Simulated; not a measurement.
# CH3GaSi: results and run times by method

CH3GaSi has 6 atoms, and is taken here with a charge of −1 and with spin multiplicity 2. A run at the r²SCAN-D4/def2-SVPD level (106 basis functions) took 3.3 s, on 2 threads of an Intel Xeon Platinum 8375C (Ice Lake). Every run below took under ten seconds.

Neighbour distances: Ga–Si 2.55 Å, Ga–C 2.39 Å, Si–C 1.86 Å, C–H 1.10 to 1.11 Å. No bond of normal length joins CH2GaSi and H, which come within 2.24 Å. Single points, computed with an electronic-structure code. Settings: unrestricted. Each one ran with 2 threads of an Intel Xeon Platinum 8375C (Ice Lake).

| Method | Basis | Energy (hartree) | Wall time | Notes |
| --- | --- | --- | --- | --- |
| r²SCAN-D4 | def2-SVPD (106 functions) | −2253.75304 | 3.3 s | no search from other starts |
| HF | STO-3G (35 functions) | −2225.46725 | 3.9 s |  |

No cost ratio is given, since the runs differ in settings. The highest filled level lies above zero in at least one run, where the extra charge is then held only by the finite basis. ⟨S²⟩ of the unrestricted determinant reaches 1.58, against 0.75 for a pure spin state.

The r²SCAN-D4/def2-SVPD run was launched with `dft run input.yaml --threads 2 --pin off --max-ram 4350MiB --events-out events.jsonl --progress --plain --runs-dir runs`.

Each time is the wall time of a single run on a host shared with other jobs, which makes it rough. The times of the program are those of a development build of December 2026. Unless noted, its times include a search for a lower state from other starts. Results belong to these settings; their convergence is not shown here.
